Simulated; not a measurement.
Zn6O at 2 levels of theory: results, times and hardware

The system is a crystal of composition Zn6O. A run at the r²SCAN level (7 atoms, 12×12×4 k mesh) finished in 61 s, on 1 thread of an Arm Neoverse V2. Every run below took under five minutes.

Cell: 7 atoms, space group P-3m1, edges of 2.942, 2.942 and 13.100 Å, angles of 90°, 90° and 120°, 14.03 Å³ per atom. Single points with forces and stress, run with an electronic-structure code. Settings: no spin polarisation. Each run used 1 thread of an Arm Neoverse V2.

Method  Basis        k mesh   Gap (eV)  Pressure (GPa)  Largest force (eV/Å)  Wall time
PBE     PAW, 420 eV  12×12×2  none      −0.1            0.009                 16 s
r²SCAN  PAW, 500 eV  12×12×4  none      −4.7            0.206                 61 s

No ratio is drawn from the two times, since the runs differ in settings.

The r²SCAN run was launched with:
    dft run input.yaml --threads 1 --pin off --max-ram 2560MiB --backend cpu --events-out ev --progress --plain --runs-dir out

Times are wall-clock times, each measured once on a host shared with other jobs, which makes it rough. The program was a development build of December 2026, and later builds may differ in speed. The results hold for the settings shown, and need not be converged.
